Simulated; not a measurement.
# The cost of calculations on C2H6AlClSi

C2H6AlClSi (SMILES [Cl][Al]1[CH2]C[SiH2]1) has 11 atoms, and is taken here as neutral and with spin multiplicity 1. A run at the CCSD(T)/def2-TZVPP level (272 basis functions) took 43 s, on 4 threads of an Intel Xeon 6975P-C (Granite Rapids). Every run below took under a minute.

Neighbour distances include: Al–Cl 2.10 Å, Al–Si 2.41 Å, Si–C 1.92 Å, Al–C 1.97 Å. Single points, run with an electronic-structure code. Each run used 4 threads of an Intel Xeon 6975P-C (Granite Rapids).

| Method | Basis | Energy (hartree) | Correlation energy (hartree) | HOMO–LUMO gap (eV) | Dipole (D) | Wall time | Notes |
| --- | --- | --- | --- | --- | --- | --- | --- |
| BLYP-D4 | def2-TZVPP (272 functions) | −1072.02147 | – | 3.58 | – | 1.4 s |  |
| revPBE-D4 | def2-TZVPP (272 functions) | −1071.85980 | – | 3.61 | – | 1.4 s |  |
| B97M-V | def2-TZVPP (272 functions) | −1071.80815 | – | 3.91 | – | 4.6 s |  |
| r²SCAN-D4 | def2-TZVPP (272 functions) | −1071.92439 | – | 3.99 | 1.40 | 2.8 s | also forces |
| HSE06-D4 | def2-TZVPP (272 functions) | −1071.55380 | – | 4.61 | – | 2.4 s |  |
| PBE0-D4 | def2-TZVPP (272 functions) | −1071.57962 | – | 5.37 | – | 2.3 s |  |
| r²SCAN0-D4 | def2-TZVPP (272 functions) | −1071.90774 | – | 5.62 | – | 3.2 s |  |
| PBE-QIDH | def2-TZVPP (272 functions) | −1071.30187 | – | – | – | 3.8 s | 17 frozen orbitals |
| MP2 | def2-QZVPP (504 functions) | −1070.49874 | −0.78149 | – | – | 15 s | 17 frozen orbitals |
| RPA@PBE | def2-TZVPP (272 functions) | −1070.88227 | −1.25668 | – | – | 3.7 s | 17 frozen orbitals |
| CCSD(T) | def2-TZVPP (272 functions) | −1070.50449 | −0.81877 | – | – | 43 s | 17 frozen orbitals |

With matching settings and hardware, PBE-QIDH/def2-TZVPP took about 2.7 times as long as BLYP-D4/def2-TZVPP, RPA@PBE/def2-TZVPP about 2.6 times and CCSD(T)/def2-TZVPP about 31 times. No ratio to BLYP-D4/def2-TZVPP is drawn for r²SCAN-D4/def2-TZVPP or MP2/def2-QZVPP, since the runs differ in settings.

The CCSD(T)/def2-TZVPP run was launched with `dft run in.yaml --threads 4 --pin off --events-out ev --progress --plain --max-ram 10444MiB`.

Each time is the wall time of a single run on a host shared with other jobs, which makes it rough. The times of the program are those of a development build of December 2026. Unless noted, its times include a search for a lower state from other starts. Results belong to these settings; their convergence is not shown here.
